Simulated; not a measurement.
# What PBE and HSE06 cost for Li7Nb8O23F

The system is a supercell of composition Li7Nb8O23F with a charge of +1 per cell. A run at the HSE06 level (39 atoms, 1×1×1 shifted k mesh) finished in 1.9 min, on 8 threads of an Arm Neoverse V1, building on an earlier run.

Cell: 39 atoms, edges of 5.550, 11.101 and 11.101 Å, angles of 55.7°, 11.18 Å³ per atom. Single points with forces, computed with an electronic-structure code. Settings: a 1×1×1 shifted k mesh; spin-polarised; total moment held. Hardware for each run: 8 threads of an Arm Neoverse V1.
- PBE (plane waves to 550 eV with PAW (an earlier set)): 13 s; gap 0.31 eV, largest force 0.042 eV/Å, net moment 1.00 μB
- r²SCAN (plane waves to 500 eV with PAW (an earlier set)): 21 s; gap 0.60 eV, largest force 0.856 eV/Å, net moment 1.00 μB
- HSE06 (plane waves to 420 eV with PAW (an earlier set); started from an earlier run; also populations, field gradients and analysis of states): 1.9 min; gap 1.65 eV, largest force 1.995 eV/Å, net moment 1.00 μB

No ratio to PBE is drawn for r²SCAN or HSE06, since the runs differ in settings.

The HSE06 run was launched with `dft run input.yaml --threads 8 --pin off --max-ram 19783MiB --backend cpu --events-out ev --progress --plain --runs-dir out`.

Times are wall-clock times, each measured once on a shared host, where other jobs can slow it. The times of the program are those of a development build of December 2026. With spin, its times can include a search for a lower state. Gaps lie between the cell's highest filled and lowest empty level on the k mesh. The 1×1×1 mesh is coarse, and a denser one would cost more. Results belong to these settings; their convergence is not shown here.
